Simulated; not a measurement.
How long does CCSD(T) take for C3H6OS?

C3H6OS (SMILES CC1(S)CO1) has 11 atoms, and is taken here as neutral and with spin multiplicity 1. A run at the CCSD(T)/def2-SVP level (104 basis functions) needed 9.3 s, on 2 threads of an Arm Neoverse V2. Every run below took under ten seconds.

Neighbour distances include: C–S 1.83 Å, C–O 1.41 to 1.43 Å, C–C 1.47 to 1.51 Å, S–H 1.35 Å. Single points, run with an electronic-structure code. Hardware for each run: 2 threads of an Arm Neoverse V2.

Method   Basis                       Energy (hartree)  Correlation energy (hartree)  Wall time  Notes
MP2      def2-TZVPP (250 functions)  −590.44645        −0.92067                      6.3 s      9 frozen orbitals
CCSD(T)  def2-SVP (104 functions)    −589.97322        −0.80903                      9.3 s      9 frozen orbitals

No cost ratio is given, since the runs differ in settings.

Another geometry was used too. Neighbour distances include: C–S 1.83 Å, C–O 1.38 to 1.41 Å, C–C 1.47 to 1.50 Å, S–H 1.33 Å. Single point, run with an electronic-structure code. Settings: def2-SVP (104 functions); no search from other starts. r²SCAN-D4 took 2.0 s on 2 threads of an Arm Neoverse V2. Result: energy −590.89226 hartree, HOMO–LUMO gap 6.02 eV.

The CCSD(T)/def2-SVP run was launched with:
    dft run input.yaml --threads 2 --pin off --max-ram 5220MiB --events-out events.jsonl --progress --plain --runs-dir runs

Times are wall-clock times, each measured once on a shared host, where other jobs can slow it. The times of the program are those of a development build of December 2026. Unless noted, its times include a search for a lower state from other starts. The results hold for the settings shown, and need not be converged.
